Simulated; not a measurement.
# What HF and r²SCAN cost for CH2CuFO2

CH2CuFO2 (SMILES OC(F)=[O+][CuH-]) has 7 atoms, and is taken here as neutral and with spin multiplicity 1. A run at the r²SCAN-D4/def2-SVP level (97 basis functions) needed 3.9 s, on 1 thread of an Arm Neoverse V1.

Neighbour distances include: Cu–O 1.88 Å, C–F 1.33 Å, C–O 1.20 to 1.30 Å, Cu–H 1.42 Å. Single points, computed with an electronic-structure code. Hardware for each run: 1 thread of an Arm Neoverse V1.
- r²SCAN-D4 (def2-SVP, 97 functions; no search from other starts): 3.9 s; energy −1929.52129 hartree
- HF (STO-3G, 40 functions): 2.6 s; energy −1904.47310 hartree

No ratio is drawn from the two times, since the runs differ in settings.

The r²SCAN-D4/def2-SVP run was launched with `dft run input.yaml --threads 1 --pin off --max-ram 2610MiB --events-out events.jsonl --progress --plain --runs-dir runs`.

Each time is the wall time of a single run on a host shared with other jobs, which makes it rough. The times of the program are those of a development build of December 2026. Unless noted, its times include a search for a lower state from other starts. Results belong to these settings; their convergence is not shown here.
